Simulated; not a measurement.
Timings for CH2AlFS: HF and r²SCAN

CH2AlFS (SMILES [F][AlH][CH]=S) has 6 atoms, and is taken here as neutral and with spin multiplicity 1. A run at the r²SCAN-D4/def2-SVP level (74 basis functions) took 4.2 s, on 1 thread of an Intel Xeon at 2.5 GHz (Skylake/Cascade Lake). Every run below took under ten seconds.

Neighbour distances include: C–S 1.63 Å, Al–F 1.64 Å, Al–C 2.00 Å, Al–H 1.52 Å. Single points, computed with an electronic-structure code. Each run used 1 thread of an Intel Xeon at 2.5 GHz (Skylake/Cascade Lake).

Method     Basis                    Energy (hartree)  Wall time  Notes
r²SCAN-D4  def2-SVP (74 functions)  −779.37183        4.2 s      no search from other starts
HF         STO-3G (30 functions)    −768.77445        0.97 s

No ratio is drawn from the two times, since the runs differ in settings. A busy host probably lengthened the run of r²SCAN-D4/def2-SVP.

The r²SCAN-D4/def2-SVP run was launched with:
    dft run input.yaml --threads 1 --pin off --max-ram 2610MiB --events-out events.jsonl --progress --plain --runs-dir runs

Times are wall-clock times, each measured once on a host shared with other jobs, which makes it rough. The times of the program are those of a development build of December 2026. Unless noted, its times include a search for a lower state from other starts. Results belong to these settings; their convergence is not shown here.
